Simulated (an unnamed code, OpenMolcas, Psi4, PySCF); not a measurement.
# Timings for C3H3: PBE, CCSD(T) and more

C3H3 has 6 atoms, and is taken here with a charge of −1 and with spin multiplicity 1. A run at the CCSD(T)/def2-SVPD level (84 basis functions) took 11 s in the unnamed code, on 1 thread of an Arm Neoverse V2.

Neighbour distances: C–C 1.31 to 1.45 Å, C–H 1.08 to 1.09 Å. Single points, run with the unnamed code.

| Method | Basis | Energy (hartree) | Correlation energy (hartree) | HOMO–LUMO gap (eV) | Wall time | Hardware | Notes |
| --- | --- | --- | --- | --- | --- | --- | --- |
| BLYP | def2-SVPD (84 functions) | −115.76805 | – | 0.28 | 4.8 s | 1 thread, Arm Neoverse V2 |  |
| PBE | def2-SVPD (84 functions) | −115.66931 | – | 0.23 | 4.5 s | 1 thread, Arm Neoverse V2 |  |
| r²SCAN | def2-SVPD (84 functions) | −115.74171 | – | 0.53 | 7.2 s | 1 thread, Arm Neoverse V2 |  |
| HF | def2-SVPD (84 functions) | −115.01132 | – | 5.71 | 1.4 s | 1 thread, Arm Neoverse V2 |  |
| HSE06 | def2-SVPD (84 functions) | −115.66978 | – | 1.18 | 4.5 s | 1 thread, Arm Neoverse V2 |  |
| PBE0 | def2-SVPD (84 functions) | −115.67685 | – | 1.90 | 3.9 s | 1 thread, Arm Neoverse V2 |  |
| ωB97M-V | def2-SVPD (84 functions) | −115.76423 | – | 4.86 | 29 s | 1 thread, Arm Neoverse V2 |  |
| B2PLYP | def2-SVPD (84 functions) | −115.68880 | – | – | 5.1 s | 1 thread, Arm Neoverse V2 | 3 frozen orbitals |
| MP2 | def2-SVPD (84 functions) | −115.44088 | −0.42957 | – | 1.8 s | 1 thread, Arm Neoverse V2 | 3 frozen orbitals |
| RPA@PBE | def2-SVPD (84 functions) | −115.67587 | −0.68660 | – | 8.4 s | 1 thread, Arm Neoverse V2 | 3 frozen orbitals |
| CCSD(T) | def2-SVPD (84 functions) | −115.48411 | −0.47279 | – | 11 s | 1 thread, Arm Neoverse V2 | 3 frozen orbitals |
| CCSDT | STO-3G (18 functions) | −113.67840 | −0.18353 | – | 1.4 s | 1 thread, Arm Neoverse V1 | 3 frozen orbitals; unrestricted |
| CCSDT(Q) | STO-3G (18 functions) | −113.67927 | −0.18440 | – | 1.8 s | 1 thread, Arm Neoverse V1 | 3 frozen orbitals; unrestricted |
| CCSDTQ | STO-3G (18 functions) | −113.67937 | −0.18450 | – | 80 s | 1 thread, Arm Neoverse V1 | 3 frozen orbitals; unrestricted |

On like hardware and at like settings, B2PLYP/def2-SVPD took about 1.3 times as long as PBE0/def2-SVPD. No ratio to PBE0/def2-SVPD is drawn for the other higher levels, because of different hardware or settings or searches for a lower state. The highest filled level lies above zero in at least one run, where the extra charge is then held only by the finite basis. ⟨S²⟩ of the unrestricted determinant reaches 0.68, against 0.00 for a pure spin state. MP2/def2-SVPD gives 91 % of the correlation energy of CCSD(T)/def2-SVPD. The T1 diagnostic reaches 0.089, so coupled cluster is less dependable here than usual.

Another geometry was used too. Neighbour distances: C–C 1.32 to 1.47 Å, C–H 1.06 to 1.08 Å. Single points, run with PySCF 2.14.0. Each run used 1 thread of an Arm Neoverse V2.

| Method | Basis | Energy (hartree) | Correlation energy (hartree) | HOMO–LUMO gap (eV) | Notes |
| --- | --- | --- | --- | --- | --- |
| PBE | def2-SVPD (84 functions) | −115.67145 | – | 0.22 |  |
| r²SCAN | def2-SVPD (84 functions) | −115.74386 | – | 0.52 |  |
| PBE0 | def2-SVPD (84 functions) | −115.67882 | – | 1.97 |  |
| B2PLYP | def2-SVPD (84 functions) | −115.69132 | – | – | 3 frozen orbitals |
| G₀W₀@r2SCANh | aug-pc-1 (96 functions) | – | – | 1.31 | density fitting with def2-universal-jkfit |
| CCSD(T) | def2-SVPD (84 functions) | −115.48713 | −0.47372 | – | 3 frozen orbitals |

The highest filled level lies above zero in at least one run, where the extra charge is then held only by the finite basis. The GW gap is that between quasiparticle levels.

Neighbour distances: C–C 1.31 to 1.45 Å, C–H 1.08 to 1.09 Å. Single points, run with Psi4 1.11. Settings: def2-SVPD (84 functions).

| Method | Energy (hartree) | Correlation energy (hartree) | HOMO–LUMO gap (eV) | Hardware | Notes |
| --- | --- | --- | --- | --- | --- |
| PBE | −115.66931 | – | 0.23 | 1 thread, Intel Xeon Platinum 8259CL (Cascade Lake) |  |
| r²SCAN | −115.74172 | – | 0.53 | 1 thread, Intel Xeon Platinum 8259CL (Cascade Lake) | also forces |
| HF | −115.01132 | – | 5.71 | 1 thread, Intel Xeon at 2.5 GHz (Skylake/Cascade Lake) | also forces |
| ωB97M-V | −115.76423 | – | 4.85 | 1 thread, Intel Xeon 6975P-C (Granite Rapids) |  |
| DSD-PBEP86 | −115.56049 | – | – | 1 thread, Intel Xeon Platinum 8259CL (Cascade Lake) | 3 frozen orbitals; density fitting for correlation |
| MP2 | −115.44088 | −0.42957 | – | 1 thread, Intel Xeon at 2.5 GHz (Skylake/Cascade Lake) | 3 frozen orbitals |
| MP3 | −115.45824 | −0.44693 | – | 1 thread, Intel Xeon at 2.5 GHz (Skylake/Cascade Lake) | 3 frozen orbitals |
| CCSD(T) | −115.48411 | −0.47279 | – | 1 thread, Intel Xeon at 2.5 GHz (Skylake/Cascade Lake) | 3 frozen orbitals |

The highest filled level lies above zero in at least one run, where the extra charge is then held only by the finite basis. MP2 gives 91 % of the correlation energy of CCSD(T).

The geometry is the same as just above. Single points, computed with OpenMolcas 26.06. Settings: def2-SVPD (84 functions). Each one ran with 1 thread of an Arm Neoverse V1.

| Method | Energy (hartree) | Correlation energy (hartree) | HOMO–LUMO gap (eV) | Notes |
| --- | --- | --- | --- | --- |
| PBE | −115.66931 | – | 0.23 |  |
| r²SCAN | −115.74171 | – | 0.53 |  |
| HF | −115.01132 | – | 5.71 |  |
| B3LYP | −115.82507 | – | 1.49 |  |
| B2PLYP | −115.68880 | – | – | 3 frozen orbitals |
| MP2 | −115.44088 | −0.42957 | – | 3 frozen orbitals |
| CCSD(T) | −115.48411 | −0.47279 | – | 3 frozen orbitals |

The highest filled level lies above zero in at least one run, where the extra charge is then held only by the finite basis. MP2 gives 91 % of the correlation energy of CCSD(T).

The CCSD(T)/def2-SVPD (unnamed code) run was launched with `dft run in.yaml --threads 1 --pin off --max-ram 3480MiB --events-out events.jsonl --progress --plain --runs-dir runs`.

Times are wall-clock times, each measured once on a shared host, where other jobs can slow it. The times of the unnamed code are those of a development build of December 2026. Unless noted, its times include a search for a lower state from other starts. The results hold for the settings shown, and need not be converged.
